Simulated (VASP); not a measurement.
# How long does r²SCAN take for ZnH16O8Cl2?

The system is a disordered cell of composition ZnH16O8Cl2. A run at the r²SCAN-D3(BJ) level (27 atoms, 1×1×1 k mesh) took 3.0 min in VASP, with 1 MPI rank on an Intel Xeon Platinum 8559C (Emerald Rapids). Every run below took under five minutes.

Cell: 27 atoms, edges of 6.956 Å, angles of 90°, 12.47 Å³ per atom. Single point with forces and stress, computed with VASP 6.6.1. Settings: plane waves to 520 eV with PAW (Cl, H, O, Zn); a 1×1×1 k mesh; no spin polarisation. PBE took 37 s with 1 MPI rank on an Intel Xeon Platinum 8488C (Sapphire Rapids). Result: pressure 0.1 GPa, largest force 4.846 eV/Å.

The forces show that the atoms are well away from equilibrium.

Another structure of this composition: 27 atoms, edges of 6.739 Å, angles of 90°, 11.33 Å³ per atom. Single point with forces and stress, run with VASP 6.6.1. Settings: plane waves to 520 eV with PAW (Cl, H, O, Zn); a 1×1×1 k mesh; no spin polarisation. r²SCAN-D3(BJ) took 3.0 min with 1 MPI rank on an Intel Xeon Platinum 8559C (Emerald Rapids). Result: pressure −0.1 GPa, largest force 2.169 eV/Å.

The forces show that the atoms are well away from equilibrium. The time of r²SCAN-D3(BJ) includes a first step with PBE, which took 45 s.

Each step of the r²SCAN-D3(BJ) run was launched with `mpirun -np 1 vasp_gam > vasp.out`.

Times are wall-clock times, each measured once on a shared host, where other jobs can slow it. The 1×1×1 mesh is coarse, and a denser one would cost more. Results belong to these settings; their convergence is not shown here.
